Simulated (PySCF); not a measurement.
# What ωB97X and PBE0 cost for C6H7NSi

C6H7NSi (SMILES C#CC1CC[SiH]1C#N) has 15 atoms, and is taken here as neutral and with spin multiplicity 1. A TDDFT calculation at the PBE0/def2-SVPD level (220 basis functions) finished in 45 s in PySCF, on 1 thread of an Arm Neoverse V1. Every run below took under a minute.

Neighbour distances include: Si–C 1.87 to 1.93 Å, C–N 1.15 Å, C–C 1.20 to 1.55 Å, Si–H 1.46 Å. TDDFT calculations with polarisability, run with PySCF 2.14.0 (with in-house routines). Settings: density fitting. Each one ran with 1 thread of an Arm Neoverse V1.

| Method | Basis | Lowest singlet excitation (eV) | HOMO–LUMO gap (eV) | Wall time | Notes |
| --- | --- | --- | --- | --- | --- |
| PBE0 | def2-SVPD (220 functions) | 5.34 | 6.35 | 45 s | 6 singlets and 2 triplets; also fields on a grid |
| ωB97X | def2-SVP (151 functions) | 6.47 | 10.92 | 22 s | 3 singlets and 5 triplets; Tamm–Dancoff |

No ratio is drawn from the two times, since the runs differ in settings.

Times are wall-clock times, each measured once on a host shared with other jobs, which makes it rough. The results hold for the settings shown, and need not be converged.
